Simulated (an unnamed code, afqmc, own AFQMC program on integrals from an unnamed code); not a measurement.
Timings for CH3Cl4MoO: PBE, CCSD(T) and more

CH3Cl4MoO has 10 atoms, and is taken here as neutral and with spin multiplicity 4, which need not be its ground state. A run at the CCSD(T)/def2-TZVPP level (328 basis functions) needed 47 s in the unnamed code, on one NVIDIA H100 GPU and 2 threads of an AMD EPYC 7R13 (Zen 3).

Neighbour distances: Mo–Cl 2.26 to 2.56 Å, Mo–O 1.82 Å, C–O 1.41 Å, C–H 1.10 Å. Single points, run with the unnamed code. Settings: unrestricted; core potential. Each one ran with one NVIDIA H100 GPU and 2 threads of an AMD EPYC 7R13 (Zen 3).

Method   Basis                       Energy (hartree)  Correlation energy (hartree)  Wall time  Notes
PBE      def2-TZVP (268 functions)   −2023.53915       –                             8.0 s
r²SCAN   def2-TZVP (268 functions)   −2024.25293       –                             5.5 s
B3LYP    def2-TZVP (268 functions)   −2024.46380       –                             4.3 s
PBE0     def2-TZVP (268 functions)   −2023.63326       –                             3.5 s
ωB97M-V  def2-TZVP (268 functions)   −2024.14433       –                             8.5 s
B2PLYP   def2-TZVP (268 functions)   −2023.58480       –                             6.0 s      26 frozen orbitals
MP2      def2-QZVPP (565 functions)  −2021.79178       −1.48561                      11 s       26 frozen orbitals
CCSD(T)  def2-TZVPP (328 functions)  −2021.74752       −1.50344                      47 s       26 frozen orbitals

No ratio to PBE/def2-TZVP is drawn for the higher levels, because of different settings or searches for a lower state.

The geometry is the same as above. Single point, run with afqmc (an in-house AFQMC program). Settings: def2-SVP (146 functions); unrestricted; 47 correlated electrons; integrals made beforehand; AFQMC/CISD (phaseless, with the CISD trial state; statistical error 1.22 millihartree) on one NVIDIA H100 GPU and 4 threads of an AMD EPYC 7R13 (Zen 3). Result: energy −2020.57235 hartree.

The CCSD(T)/def2-TZVPP run was launched with:
    dft run in.yaml --threads 2 --pin off --events-out ev --progress --plain --max-ram 49920MiB --backend cuda --devices 0, --max-vram 37GiB

Each time is the wall time of a single run on a shared host, where other jobs can slow it. Other jobs may have used the GPU too. The unnamed code was a development build of December 2026, and later builds may differ in speed. Unless noted, its times include a search for a lower state from other starts. Results belong to these settings; their convergence is not shown here.
